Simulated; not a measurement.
# Timings for CH3GeSi: HF and r²SCAN

CH3GeSi (SMILES [CH2]1[SiH]=[Ge+]1) has 6 atoms, and is taken here with a charge of +1 and with spin multiplicity 1. A run at the r²SCAN-D4/def2-SVP level (79 basis functions) finished in 1.2 s, on 2 threads of an Arm Neoverse V2. Every run below took under ten seconds.

Neighbour distances include: Ge–Si 2.48 Å, Ge–C 2.06 Å, Si–C 1.91 Å, Si–H 1.47 Å. Single points, run with an electronic-structure code. Hardware for each run: 2 threads of an Arm Neoverse V2.

| Method | Basis | Energy (hartree) | Wall time | Notes |
| --- | --- | --- | --- | --- |
| r²SCAN-D4 | def2-SVP (79 functions) | −2405.58768 | 1.2 s | no search from other starts |
| HF | STO-3G (35 functions) | −2376.22104 | 0.12 s |  |

No cost ratio is given, since the runs differ in settings.

The r²SCAN-D4/def2-SVP run was launched with `dft run input.yaml --threads 2 --pin off --max-ram 4350MiB --events-out events.jsonl --progress --plain --runs-dir runs`.

Each time is the wall time of a single run on a shared host, where other jobs can slow it. The program was a development build of December 2026, and later builds may differ in speed. Unless noted, its times include a search for a lower state from other starts. Results belong to these settings; their convergence is not shown here.
